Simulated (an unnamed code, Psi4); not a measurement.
# The cost of calculations on Be2H2Cl2

Be2H2Cl2 has 6 atoms, and is taken here as neutral and with spin multiplicity 3, which need not be its ground state. A run at the CCSD/def2-SVPD level (94 basis functions) needed 64 s in Psi4, on 1 thread of an Intel Xeon 6975P-C (Granite Rapids).

Neighbour distances: Be–Cl 2.00 Å, Be–H 1.34 Å. Single points, computed with the unnamed code. Settings: def2-TZVP (124 functions); unrestricted; no search from other starts. Each run used 4 threads of an Arm Neoverse V1.
- PBE-D4 (started from an earlier run): energy −950.61495 hartree
- r²SCAN-D4 (started from an earlier run): energy −950.97464 hartree
- PBE0-D4: energy −950.69254 hartree

No ratio to PBE-D4 is drawn for r²SCAN-D4 or PBE0-D4, because of different settings or a start from an earlier run.

Another geometry was used too. Neighbour distances: Be–Cl 1.95 Å, Be–H 1.28 Å. Single points, computed with Psi4 1.11. Settings: def2-SVPD (94 functions); unrestricted. Each one ran with 1 thread of an Intel Xeon 6975P-C (Granite Rapids).
- HF (also forces): 6.3 s; energy −948.97837 hartree, dipole 0.02 D
- MP2 (10 frozen orbitals): 6.3 s; energy −949.39408 hartree, correlation energy −0.41571 hartree
- CCSD (10 frozen orbitals): 64 s; energy −949.43052 hartree, correlation energy −0.45215 hartree

On like hardware and at like settings, CCSD took about 10 times as long as MP2. MP2 gives 92 % of the correlation energy of CCSD.

The CCSD/def2-SVPD run was launched with `psi4 --qcschema job.json -n 1 --memory 1600MB`.

Times are wall-clock times, each measured once on a shared host, where other jobs can slow it. The unnamed code was a development build of December 2026. The results hold for the settings shown, and need not be converged.
